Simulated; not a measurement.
# Timings for BP: PBE, CCSD(T) and more

BP has 2 atoms, and is taken here with a charge of +1 and with spin multiplicity 4, which need not be its ground state. A run at the CCSD(T)/def2-QZVPP level (127 basis functions) needed 2.9 s, on 4 threads of an Arm Neoverse V2. Every run below took under five minutes.

Neighbour distances: B–P 1.85 Å. The geometry need not be a minimum. Single points, run with an electronic-structure code.

| Method | Basis | Energy (hartree) | Correlation energy (hartree) | Wall time | Hardware | Notes |
| --- | --- | --- | --- | --- | --- | --- |
| PBE | cc-pVDZ (32 functions) | −365.50270 | – | 0.51 s | 1 thread, Intel Xeon at 2.8 GHz | unrestricted |
| r²SCAN | cc-pVDZ (32 functions) | −365.65948 | – | 0.96 s | 1 thread, Intel Xeon at 2.8 GHz | unrestricted |
| HF | cc-pVDZ (32 functions) | −365.00582 | – | 0.24 s | 1 thread, Intel Xeon at 2.8 GHz | unrestricted |
| B3LYP | cc-pVDZ (32 functions) | −365.71994 | – | 0.57 s | 1 thread, Intel Xeon at 2.8 GHz | unrestricted |
| PBE0 | cc-pVDZ (32 functions) | −365.53590 | – | 0.57 s | 1 thread, Intel Xeon at 2.8 GHz | unrestricted |
| ωB97M-V | cc-pVDZ (32 functions) | −365.67325 | – | 1.8 s | 1 thread, Intel Xeon at 2.8 GHz | unrestricted |
| B2PLYP | cc-pVDZ (32 functions) | −365.54655 | – | 0.69 s | 1 thread, Intel Xeon at 2.8 GHz | 6 frozen orbitals; unrestricted |
| MP2 | aug-cc-pVDZ (50 functions) | −365.11724 | −0.10820 | 0.42 s | 1 thread, Intel Xeon at 2.8 GHz | 6 frozen orbitals; unrestricted |
| RPA@PBE | cc-pVDZ (32 functions) | −365.22914 | −0.23948 | 0.54 s | 1 thread, Intel Xeon at 2.8 GHz | 6 frozen orbitals; unrestricted |
| FIC-NEVPT4(SD)(3,5) | 6-31G* (34 functions) | −365.11932 | – | 0.66 s | 1 thread, Intel Xeon at 2.8 GHz | frozen core; restricted open-shell |
| CCSD(T) | cc-pVDZ (32 functions) | −365.14892 | −0.14310 | 0.69 s | 1 thread, Intel Xeon at 2.8 GHz | 6 frozen orbitals; unrestricted |
| CCSD(T) | def2-QZVPP (127 functions) | −365.20629 | −0.17980 | 2.9 s | 4 threads, Arm Neoverse V2 | 6 frozen orbitals; unrestricted |
| CCSDT | cc-pVDZ (32 functions) | −365.15056 | −0.14474 | 1.6 s | 1 thread, Intel Xeon at 2.8 GHz | 6 frozen orbitals; unrestricted |
| CCSDT(Q) | cc-pVDZ (32 functions) | −365.15101 | −0.14518 | 3.1 s | 1 thread, Intel Xeon at 2.8 GHz | 6 frozen orbitals; unrestricted |
| full CI | cc-pVDZ (32 functions) | −365.15098 | – | 2.2 min | 1 thread, Intel Xeon at 2.8 GHz | 6 frozen orbitals; restricted open-shell |

No ratio to PBE/cc-pVDZ is drawn for the higher levels, because of different hardware or settings or searches for a lower state. CCSDT(Q)/cc-pVDZ lies 2.09 millihartree below CCSD(T)/cc-pVDZ.

The CCSD(T)/def2-QZVPP run was launched with `dft run in.yaml --threads 4 --pin off --events-out ev --progress --plain --max-ram 9574MiB`.

Times are wall-clock times, each measured once on a shared host, where other jobs can slow it. The program was a development build of December 2026, and later builds may differ in speed. Unless noted, its times include a search for a lower state from other starts. The results hold for the settings shown, and need not be converged.
